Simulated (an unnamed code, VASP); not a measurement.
# YBiO3 at 2 levels of theory: results, times and hardware

The system is a crystal of composition YBiO3. A relaxation of cell and atoms at the r²SCAN+rVV10 level (10 atoms, 6×6×6 k mesh) took 71 s in the unnamed code, on 4 threads of an Arm Neoverse V1.

Starting cell: 10 atoms, space group I4/mcm, edges of 6.055 Å, angles of 119.7°, 119.7° and 90.5°, 15.76 Å³ per atom. Relaxation of cell and atoms, computed with the unnamed code. Further output: fields on a grid. Settings: plane waves to 500 eV with PAW; a 6×6×6 k mesh; no spin polarisation. r²SCAN+rVV10 took 71 s on 4 threads of an Arm Neoverse V1. Result: relaxed volume 15.80 Å³/atom, no gap.

The cell is the same as at the start above. Single point with forces and stress, computed with VASP 6.6.1. Settings: plane waves to 600 eV with PAW (Bi_d, O, Y_sv); a 6×6×6 k mesh; no spin polarisation; PBEsol with 1 MPI rank on an Intel Xeon (Emerald Rapids). Result: no gap, pressure 0.0 GPa, largest force 0.006 eV/Å.

The r²SCAN+rVV10 run was launched with `dft run input.yaml --threads 4 --pin off --max-ram 4608MiB --backend cpu --events-out ev --progress --plain --runs-dir out`.

Times are wall-clock times, each measured once on a host shared with other jobs, which makes it rough. The unnamed code was a development build of December 2026, and later builds may differ in speed. The results hold for the settings shown, and need not be converged.
